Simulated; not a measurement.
# In27P27F: results and run times by method

The system is a supercell of composition In27P27F with a charge of −1 per cell. A run at the HSE06 level (55 atoms, 1×1×1 shifted k mesh) finished in 19 s, on one NVIDIA H100 GPU and 4 threads of an AMD EPYC 7R13 (Zen 3), building on an earlier run. Every run below took under a minute.

Cell: 55 atoms, edges of 12.533 Å, angles of 60°, 25.31 Å³ per atom. Single points with forces, run with an electronic-structure code. Settings: no spin polarisation. Each one ran with one NVIDIA H100 GPU and 4 threads of an AMD EPYC 7R13 (Zen 3).
- PBE (plane waves to 420 eV with PAW (an earlier set); 2×2×2 shifted mesh; started from an earlier run; also populations and analysis of states): 8.2 s; gap 1.36 eV, largest force 0.018 eV/Å
- r²SCAN (plane waves to 500 eV with PAW (an earlier set); 2×2×2 shifted mesh): 6.6 s; gap 1.72 eV, largest force 0.161 eV/Å
- HSE06 (plane waves to 420 eV with PAW (an earlier set); 1×1×1 shifted mesh; started from an earlier run; also populations and analysis of states): 19 s; gap 2.18 eV, largest force 0.133 eV/Å

No ratio to PBE is drawn for r²SCAN or HSE06, since the runs differ in settings. At one k point in this cell, the results of HSE06 may be off.

Each time is the wall time of a single run on a shared host, where other jobs can slow it. Other jobs may have used the GPU too. The times of the program are those of a development build of December 2026. Gaps lie between the cell's highest filled and lowest empty level on the k mesh. The results hold for the settings shown, and need not be converged.
